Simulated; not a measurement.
Timings for C2H5GeO: HF and r²SCAN

C2H5GeO (SMILES [CH2][CH2].[O][GeH]) has 9 atoms, and is taken here as neutral and with spin multiplicity 2. A run at the r²SCAN-D4/def2-SVP level (99 basis functions) took 8.2 s, on 2 threads of an Intel Xeon at 2.5 GHz (Skylake/Cascade Lake).

Neighbour distances: Ge–O 1.60 Å, C–C 1.32 Å, Ge–H 1.77 Å, C–H 1.08 Å. No bond of normal length joins C2H4 and GeHO, which come within 3.00 Å. Single points, run with an electronic-structure code. Settings: unrestricted. Each one ran with 2 threads of an Intel Xeon at 2.5 GHz (Skylake/Cascade Lake).

Method     Basis                    Energy (hartree)  Wall time  Notes
r²SCAN-D4  def2-SVP (99 functions)  −2230.87187       8.2 s      no search from other starts
HF         STO-3G (38 functions)    −2203.15962       12 s

No cost ratio is given, since the runs differ in settings. ⟨S²⟩ of the unrestricted determinant reaches 1.09, against 0.75 for a pure spin state. A busy host probably lengthened the run of HF/STO-3G.

The r²SCAN-D4/def2-SVP run was launched with:
    dft run input.yaml --threads 2 --pin off --max-ram 4350MiB --events-out events.jsonl --progress --plain --runs-dir runs

Each time is the wall time of a single run on a host shared with other jobs, which makes it rough. The times of the program are those of a development build of December 2026. Unless noted, its times include a search for a lower state from other starts. The results hold for the settings shown, and need not be converged.
